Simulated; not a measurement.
# How long does PBE0 take for C7H9N?

C7H9N (SMILES C=CC1CCC1C#N) has 17 atoms, and is taken here as neutral and with spin multiplicity 3, which need not be its ground state. A run at the PBE0/def2-SVPD level (232 basis functions) finished in 17 s, on 2 threads of an Arm Neoverse V2.

Neighbour distances: C–N 1.16 Å, C–C 1.34 to 1.57 Å, C–H 1.09 to 1.10 Å. Single point, run with an electronic-structure code. Settings: def2-SVPD (232 functions); unrestricted. PBE0 took 17 s on 2 threads of an Arm Neoverse V2. Result: energy −326.08321 hartree.

Another geometry was used too. Neighbour distances: C–N 1.14 Å, C–C 1.32 to 1.56 Å, C–H 1.08 to 1.09 Å. Single point, computed with an electronic-structure code. Settings: def2-SVP (157 functions); unrestricted; no search from other starts. r²SCAN-D4 took 7.5 s on 2 threads of an Arm Neoverse V2. Result: energy −326.24966 hartree.

The PBE0/def2-SVPD run was launched with `dft run input.yaml --threads 2 --pin off --max-ram 5220MiB --events-out events.jsonl --progress --plain --runs-dir runs`.

Each time is the wall time of a single run on a shared host, where other jobs can slow it. The program was a development build of December 2026, and later builds may differ in speed. Unless noted, its times include a search for a lower state from other starts. The results hold for the settings shown, and need not be converged.
